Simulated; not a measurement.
# How long does B97 take for B2Si2H6F2?

B2Si2H6F2 has 12 atoms, and is taken here with a charge of +1 and with spin multiplicity 2. A run at the B97/6-31++G** level (152 basis functions) needed 36 s, on 4 threads of an Intel Xeon Platinum 8488C (Sapphire Rapids). Every run below took under a minute.

Neighbour distances: Si–F 1.59 to 1.60 Å, B–Si 2.00 to 2.02 Å, Si–H 1.49 Å, B–H 1.19 to 1.20 Å. Single point with forces, run with an electronic-structure code. Settings: 6-31++G** (152 functions); unrestricted. B97 took 36 s on 4 threads of an Intel Xeon Platinum 8488C (Sapphire Rapids). Result: energy −831.48616 hartree.

Another geometry was used too. Neighbour distances: Si–F 1.53 to 1.60 Å, B–Si 1.99 to 2.21 Å, Si–H 1.40 to 1.45 Å, B–H 1.05 to 1.33 Å. No bond of normal length joins B2Si2H5F2 and H, which come within 1.69 Å. The geometry need not be a minimum. Single point with forces, computed with an electronic-structure code. Settings: cc-pVDZ (122 functions); unrestricted. PBE took 5.0 s on 4 threads of an Intel Xeon Platinum 8488C (Sapphire Rapids). Result: energy −830.96659 hartree.

The B97/6-31++G** run was launched with `dft run in.yaml --threads 4 --pin off --events-out ev --progress --plain --max-ram 10444MiB`.

Each time is the wall time of a single run on a host shared with other jobs, which makes it rough. The times of the program are those of a development build of December 2026. Unless noted, its times include a search for a lower state from other starts. The results hold for the settings shown, and need not be converged.
